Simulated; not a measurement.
# C2H2FNO at 11 levels of theory: results, times and hardware

C2H2FNO has 7 atoms, and is taken here as neutral and with spin multiplicity 1. A run at the CCSD(T)/cc-pVDZ level (80 basis functions) took 22 s, on 1 thread of an Arm Neoverse V2.

Neighbour distances include: C–F 1.29 Å, C–O 1.34 to 1.48 Å, C–N 1.27 to 1.47 Å, C–C 1.81 Å. Single points, computed with an electronic-structure code. Settings: cc-pVDZ (80 functions). Each run used 1 thread of an Arm Neoverse V2.

| Method | Energy (hartree) | Correlation energy (hartree) | HOMO–LUMO gap (eV) | Wall time | Notes |
| --- | --- | --- | --- | --- | --- |
| BLYP | −307.12417 | – | 6.39 | 5.4 s |  |
| PBE | −306.86858 | – | 6.46 | 5.4 s |  |
| r²SCAN | −307.04460 | – | 7.03 | 12 s |  |
| HF | −305.60862 | – | 16.69 | 2.2 s |  |
| B3LYP | −307.18481 | – | 8.47 | 6.3 s |  |
| HSE06 | −306.85862 | – | 8.25 | 6.6 s |  |
| ωB97M-V | −307.10667 | – | 13.73 | 58 s |  |
| B2PLYP | −306.92230 | – | – | 10 s | 5 frozen orbitals |
| MP2 | −306.39403 | −0.78540 | – | 2.6 s | 5 frozen orbitals |
| RPA@PBE | −306.73467 | −1.17321 | – | 9.9 s | 5 frozen orbitals |
| CCSD(T) | −306.43848 | −0.82985 | – | 22 s | 5 frozen orbitals |

With matching settings and hardware, B2PLYP took about 1.9 times as long as PBE, MP2 about 0.49 times and RPA@PBE about 1.8 times. A ratio under one can come from fewer iterations or a quieter host. No ratio to PBE is drawn for CCSD(T), since the runs differ in settings. MP2 gives 95 % of the correlation energy of CCSD(T).

The CCSD(T) run was launched with `dft run input.yaml --threads 1 --pin off --max-ram 2610MiB --events-out events.jsonl --progress --plain --runs-dir runs`.

Times are wall-clock times, each measured once on a host shared with other jobs, which makes it rough. The program was a development build of December 2026, and later builds may differ in speed. Unless noted, its times include a search for a lower state from other starts. Results belong to these settings; their convergence is not shown here.
